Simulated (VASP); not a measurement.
# MnSi at 2 levels of theory: results, times and hardware

The system is a crystal of composition MnSi. A run at the r²SCAN level (4 atoms, 9×9×5 k mesh) needed 3.0 min in VASP, with 1 MPI rank on an Intel Xeon 6975P-C (Granite Rapids). Every run below took under five minutes.

Starting cell: 4 atoms, space group P6_3/mmc, edges of 3.751, 3.751 and 4.905 Å, angles of 90°, 90° and 120°, 14.94 Å³ per atom. Relaxation of cell and atoms, computed with VASP 6.6.1. Further output: populations. Settings: plane waves to 600 eV with PAW (Mn_pv, Si); a 6×6×4 k mesh; spin-polarised. PBE took 2.2 min with 1 MPI rank on an Intel Xeon 6975P-C (Granite Rapids). Result: relaxed volume 14.24 Å³/atom, no gap, net moment 5.25 μB.

Another cell: 4 atoms, space group P6_3/mmc, edges of 4.248, 4.248 and 4.701 Å, angles of 90°, 90° and 120°, 18.37 Å³ per atom. Single point with forces, stress and populations, computed with VASP 6.6.1. Settings: plane waves to 520 eV with PAW (Mn_pv, Si); a 9×9×5 k mesh; spin-polarised. r²SCAN took 3.0 min with 1 MPI rank on an Intel Xeon 6975P-C (Granite Rapids). Result: no gap, pressure −0.9 GPa, net moment 6.03 μB.

The time of r²SCAN includes a first step with PBE, which took 47 s. A busy host probably lengthened the run of r²SCAN.

Each step of the r²SCAN run was launched with `mpirun -np 1 vasp_std > vasp.out`.

Times are wall-clock times, each measured once on a shared host, where other jobs can slow it. Results belong to these settings; their convergence is not shown here.
